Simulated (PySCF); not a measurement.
# What PBE and PBE0 cost for C8H17N

C8H17N (SMILES CN(C)C1CCCCC1) has 26 atoms, and is taken here as neutral and with spin multiplicity 1. An NMR calculation at the PBE0/pcSseg-1 level (238 basis functions) took 48 s in PySCF, on 1 thread of an Arm Neoverse V2. Every run below took under five minutes.

Neighbour distances: C–N 1.44 to 1.46 Å, C–C 1.52 to 1.54 Å, C–H 1.10 to 1.11 Å. NMR calculations, computed with PySCF 2.14.0 (with in-house routines). Settings: pcSseg-1 (238 functions); density fitting. Each one ran with 1 thread of an Arm Neoverse V2.

| Method | Mean C shielding (ppm) | Mean H shielding (ppm) | HOMO–LUMO gap (eV) | Wall time | Notes |
| --- | --- | --- | --- | --- | --- |
| PBE | 142.2 | 29.45 | 5.00 | 65 s |  |
| PBE0 | 148.5 | 29.62 | 7.19 | 48 s | also field gradients |

No cost ratio is given, since the runs differ in settings.

Each time is the wall time of a single run on a host shared with other jobs, which makes it rough. Results belong to these settings; their convergence is not shown here.
